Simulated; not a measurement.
# HBrCl at 2 levels of theory: results, times and hardware

HBrCl has 3 atoms, and is taken here with a charge of −1 and with spin multiplicity 1. A geometry optimisation at the B3LYP-D4/def2-TZVPD level (112 basis functions) took 12 s, on 1 thread of an Intel Xeon 6975P-C (Granite Rapids).

Neighbour distances at the start: Br–H 1.82 Å, Cl–H 1.50 Å. Geometry optimisations, run with an electronic-structure code. Settings: def2-TZVPD (112 functions).
- B3LYP-D4: 12 s on 1 thread of an Intel Xeon 6975P-C (Granite Rapids); energy −3035.14162 hartree
- PBE0-D4: 11 s on 2 threads of an Arm Neoverse V1; energy −3034.64003 hartree

No ratio is drawn from the two times, since the runs differ in hardware and settings.

The B3LYP-D4 run was launched with `dft run input.yaml --threads 1 --pin off --max-ram 2560MiB --backend cpu --events-out ev --progress --plain --runs-dir out`.

Each time is the wall time of a single run on a host shared with other jobs, which makes it rough. The program was a development build of December 2026, and later builds may differ in speed. Unless noted, its times include a search for a lower state from other starts. The results hold for the settings shown, and need not be converged.
